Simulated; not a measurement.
C5H4BNS: results and run times by method

C5H4BNS (SMILES Bc1scnc1C#C) has 12 atoms, and is taken here as neutral and with spin multiplicity 1. A run at the CCSD(T)/def2-SVP level (136 basis functions) took 87 s, on 2 threads of an AMD EPYC (Zen 3).

Neighbour distances include: C–S 1.71 to 1.73 Å, C–N 1.30 to 1.36 Å, C–C 1.21 to 1.42 Å, B–C 1.52 Å. Single points, computed with an electronic-structure code. Hardware for each run: 2 threads of an AMD EPYC (Zen 3).

Method   Basis                       Energy (hartree)  Correlation energy (hartree)  Wall time  Notes
MP2      def2-TZVPP (315 functions)  −669.58547        −1.23379                      38 s       12 frozen orbitals
CCSD(T)  def2-SVP (136 functions)    −669.00342        −1.09623                      87 s       12 frozen orbitals

No cost ratio is given, since the runs differ in settings.

Another geometry was used too. Neighbour distances include: C–S 1.73 to 1.75 Å, C–N 1.28 to 1.36 Å, C–C 1.20 to 1.41 Å, B–C 1.52 Å. Single point, computed with an electronic-structure code. Settings: def2-SVP (136 functions); no search from other starts. r²SCAN-D4 took 6.3 s on 2 threads of an AMD EPYC (Zen 3). Result: energy −670.12607 hartree, HOMO–LUMO gap 3.25 eV.

The CCSD(T)/def2-SVP run was launched with:
    dft run input.yaml --threads 2 --pin off --max-ram 5220MiB --events-out events.jsonl --progress --plain --runs-dir runs

Each time is the wall time of a single run on a shared host, where other jobs can slow it. The program was a development build of December 2026, and later builds may differ in speed. Unless noted, its times include a search for a lower state from other starts. Results belong to these settings; their convergence is not shown here.
